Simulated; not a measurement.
# How long does CCSD(T) take for CH5AlBClO?

CH5AlBClO (SMILES [CH3][Al]([Cl])[BH]O) has 10 atoms, and is taken here as neutral and with spin multiplicity 1. A run at the CCSD(T)/def2-TZVPP level (247 basis functions) needed 96 s, on 4 threads of an Arm Neoverse V1. Every run below took under five minutes.

Neighbour distances include: Al–Cl 2.12 Å, Al–C 1.95 Å, Al–B 2.14 Å, B–O 1.36 Å. Single points, run with an electronic-structure code. Each one ran with 4 threads of an Arm Neoverse V1.

| Method | Basis | Energy (hartree) | Correlation energy (hartree) | HOMO–LUMO gap (eV) | Dipole (D) | Wall time | Notes |
| --- | --- | --- | --- | --- | --- | --- | --- |
| PBE-D4 | def2-TZVPP (247 functions) | −843.50147 | – | 3.60 | 2.90 | 2.2 s | also forces |
| r²SCAN-D4 | def2-TZVPP (247 functions) | −843.86693 | – | 4.09 | 2.92 | 4.3 s | also forces |
| PBE0-D4 | def2-TZVPP (247 functions) | −843.57603 | – | 5.68 | – | 2.7 s |  |
| ωB97M-V | def2-TZVPP (247 functions) | −843.90432 | – | 9.56 | 2.94 | 10 s | also forces |
| ωB97X-V | def2-TZVPP (247 functions) | −843.85276 | – | 10.03 | – | 7.5 s |  |
| B2PLYP | def2-TZVPP (247 functions) | −843.64498 | – | – | – | 4.6 s | 13 frozen orbitals |
| MP2 | def2-QZVPP (461 functions) | −842.80072 | −0.83823 | – | – | 16 s | 13 frozen orbitals |
| CCSD(T) | def2-TZVPP (247 functions) | −842.79265 | −0.85659 | – | – | 96 s | 13 frozen orbitals |

On like hardware and at like settings, r²SCAN-D4/def2-TZVPP took about 1.9 times as long as PBE-D4/def2-TZVPP, and ωB97M-V/def2-TZVPP about 4.5 times. No ratio to PBE-D4/def2-TZVPP is drawn for the other higher levels, since the runs differ in settings.

The CCSD(T)/def2-TZVPP run was launched with `dft run in.yaml --threads 4 --pin off --events-out ev --progress --plain --max-ram 10444MiB`.

Each time is the wall time of a single run on a shared host, where other jobs can slow it. The times of the program are those of a development build of December 2026. Unless noted, its times include a search for a lower state from other starts. Results belong to these settings; their convergence is not shown here.
